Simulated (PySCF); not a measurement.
# How long does PBE0 take for C8H8O?

C8H8O (SMILES Cc1ccc(C=O)cc1) has 17 atoms, and is taken here as neutral and with spin multiplicity 1. An NMR calculation at the PBE0/pcSseg-1 level (193 basis functions) needed 28 s in PySCF, on 1 thread of an Arm Neoverse V1. Every run below took under a minute.

Neighbour distances: C–O 1.21 Å, C–C 1.38 to 1.50 Å, C–H 1.08 to 1.11 Å. NMR calculations, run with PySCF 2.14.0 (with in-house routines). Settings: density fitting. Each one ran with 1 thread of an Arm Neoverse V1.
- LDA (pcSseg-1, 193 functions; continuum solvent, chloroform): 16 s; mean C shielding 46.9 ppm, mean H shielding 24.94 ppm, HOMO–LUMO gap 3.15 eV
- HCTH407 (IGLO-II, 246 functions; also fields on a grid): 58 s; mean C shielding 60.2 ppm, mean H shielding 26.03 ppm, HOMO–LUMO gap 3.18 eV
- PBE0 (pcSseg-1, 193 functions; also field gradients): 28 s; mean C shielding 55.2 ppm, mean H shielding 25.52 ppm, HOMO–LUMO gap 5.68 eV

No ratio to LDA/pcSseg-1 is drawn for PBE0/pcSseg-1, since the runs differ in settings.

Each time is the wall time of a single run on a host shared with other jobs, which makes it rough. The results hold for the settings shown, and need not be converged.
